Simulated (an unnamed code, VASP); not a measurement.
# The cost of calculations on La2InP3

The system is a crystal of composition La2InP3. A relaxation of cell and atoms at the r²SCAN+rVV10 level (6 atoms, 4×4×6 k mesh) needed 1.7 h in VASP, with 1 MPI rank on an Intel Xeon.

Starting cell: 6 atoms, space group Cmmm, edges of 7.352, 7.352 and 4.190 Å, angles of 90°, 90° and 133.2°, 27.51 Å³ per atom. Relaxation of cell and atoms, run with VASP 6.6.1. Settings: plane waves to 550 eV with PAW (In_d, La, P); a 4×4×6 k mesh; no spin polarisation. r²SCAN+rVV10 took 1.7 h with 1 MPI rank on an Intel Xeon. Result: relaxed volume 28.12 Å³/atom, gap 0.06 eV.

The time of r²SCAN+rVV10 includes a first relaxation with PBE, which took 14 min.

Starting cell: 6 atoms, space group Cmmm, edges of 6.880, 6.880 and 4.630 Å, angles of 90°, 90° and 129.4°, 28.23 Å³ per atom. Relaxation of cell and atoms, computed with the unnamed code. Settings: plane waves to 420 eV with PAW; a 4×4×4 k mesh; no spin polarisation; PBEsol. Result: relaxed volume 27.51 Å³/atom, no gap.

Each step of the r²SCAN+rVV10 run was launched with `mpirun -np 1 vasp_std > vasp.out`.

Times are wall-clock times, each measured once on a host shared with other jobs, which makes it rough. Gaps are read on the k mesh, which can miss the band edges. Results belong to these settings; their convergence is not shown here.
